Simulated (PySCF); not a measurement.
# C7H4ClN at 3 levels of theory: results, times and hardware

C7H4ClN (SMILES N#CC1=C(Cl)C2C=CC12) has 13 atoms, and is taken here as neutral and with spin multiplicity 1. An NMR calculation at the PBE0/3-21G level (93 basis functions) took 13 s in PySCF, on 1 thread of an AMD EPYC 7R43 (Zen 3). Every run below took under a minute.

Neighbour distances: C–Cl 1.69 Å, C–N 1.15 Å, C–C 1.33 to 1.56 Å, C–H 1.07 to 1.08 Å. NMR calculations, computed with PySCF 2.14.0 (with in-house routines). Settings: density fitting. Hardware for each run: 1 thread of an AMD EPYC 7R43 (Zen 3).
- HCTH407 (pcSseg-1, 180 functions): 47 s; mean C shielding 70.4 ppm, mean H shielding 26.26 ppm, HOMO–LUMO gap 3.75 eV
- PBE0 (3-21G, 93 functions): 13 s; mean C shielding 106.5 ppm, mean H shielding 27.78 ppm, HOMO–LUMO gap 5.83 eV
- X3LYP (ANO-RCC-VDZP, 150 functions): 46 s; mean C shielding 73.0 ppm, mean H shielding 26.23 ppm, HOMO–LUMO gap 5.36 eV

No ratio to HCTH407/pcSseg-1 is drawn for PBE0/3-21G or X3LYP/ANO-RCC-VDZP, since the runs differ in settings.

Each time is the wall time of a single run on a host shared with other jobs, which makes it rough. Results belong to these settings; their convergence is not shown here.
